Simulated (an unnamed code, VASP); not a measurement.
# What PBE and HSE06 cost for LiMg

The system is a crystal of composition LiMg. A run at the HSE06 level (2 atoms, 5×5×3 k mesh) took 1.8 min in VASP, with 1 MPI rank on an Intel Xeon Platinum 8375C (Ice Lake).

Cell: 2 atoms, space group P-6m2, edges of 3.108, 3.108 and 5.025 Å, angles of 90°, 90° and 120°, 21.03 Å³ per atom. Single points with forces and stress, computed with VASP 6.6.1. Settings: no spin polarisation.

| Method | Basis | k mesh | Gap (eV) | Pressure (GPa) | Wall time | Hardware | Notes |
| --- | --- | --- | --- | --- | --- | --- | --- |
| PBE | PAW (Li_sv, Mg), 520 eV | 5×5×3 | none | – | 5.6 s | 1 MPI rank, Intel Xeon Platinum 8375C (Ice Lake) |  |
| r²SCAN | PAW (Li_sv, Mg), 520 eV | 6×6×4 | none | – | 33 s | 1 MPI rank, AMD EPYC 9R45 (Zen 5) |  |
| HSE06 | PAW (Li_sv, Mg), 650 eV | 5×5×3 | none | 0.4 | 1.8 min | 1 MPI rank, Intel Xeon Platinum 8375C (Ice Lake) | also fields on a grid |

No ratio to PBE is drawn for r²SCAN or HSE06, since the runs differ in hardware or settings. The times of r²SCAN and HSE06 include a first step with PBE, which took 3.8 s and 5.9 s.

The starting cell is the same as above. Relaxations of cell and atoms, run with the unnamed code. Settings: no spin polarisation. Hardware for each run: 1 thread of an Arm Neoverse V1.

| Method | Basis | k mesh | Relaxed volume (Å³/atom) | Gap (eV) | Notes |
| --- | --- | --- | --- | --- | --- |
| PBE | PAW, 420 eV | 15×15×8 | 21.33 | none | also fields on a grid |
| r²SCAN | PAW, 500 eV | 18×18×10 | 21.34 | none |  |

Each step of the HSE06 run was launched with `mpirun -np 1 vasp_std > vasp.out`.

Each time is the wall time of a single run on a shared host, where other jobs can slow it. The unnamed code was a development build of December 2026. The 5×5×3 mesh is coarse, and a denser one would cost more. The results hold for the settings shown, and need not be converged.
